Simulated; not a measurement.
# C2H2N at 8 levels of theory: results, times and hardware

C2H2N has 5 atoms, and is taken here as neutral and with spin multiplicity 2. A run at the CCSD(T)/def2-SVP level (52 basis functions) took 2.5 s, on 1 thread of an Arm Neoverse V1. Every run below took under ten seconds.

Neighbour distances: C–N 1.27 Å, C–C 1.26 Å, N–H 1.03 Å, C–H 1.07 Å. Single points, computed with an electronic-structure code. Settings: def2-SVP (52 functions); unrestricted. Each run used 1 thread of an Arm Neoverse V1.

| Method | Energy (hartree) | Correlation energy (hartree) | Wall time | Notes |
| --- | --- | --- | --- | --- |
| PBE | −131.78437 | – | 1.3 s |  |
| r²SCAN | −131.86847 | – | 3.3 s |  |
| HF | −131.14418 | – | 0.56 s |  |
| B3LYP | −131.94692 | – | 1.6 s |  |
| PBE0-D4 | −131.78767 | – | 1.7 s |  |
| ωB97M-V | −131.88710 | – | 6.9 s |  |
| MP2 | −131.51488 | −0.37070 | 0.54 s | 3 frozen orbitals |
| CCSD(T) | −131.56853 | −0.42435 | 2.5 s | 3 frozen orbitals |

No ratio to PBE is drawn for the higher levels, because of different settings or searches for a lower state. ⟨S²⟩ of the unrestricted determinant reaches 0.96, against 0.75 for a pure spin state. MP2 gives 87 % of the correlation energy of CCSD(T).

The CCSD(T) run was launched with `dft run run.yaml --threads 1 --pin off --max-ram 3480MiB --events-out events.jsonl --progress --plain --runs-dir runs`.

Times are wall-clock times, each measured once on a shared host, where other jobs can slow it. The program was a development build of December 2026, and later builds may differ in speed. Unless noted, its times include a search for a lower state from other starts. Results belong to these settings; their convergence is not shown here.
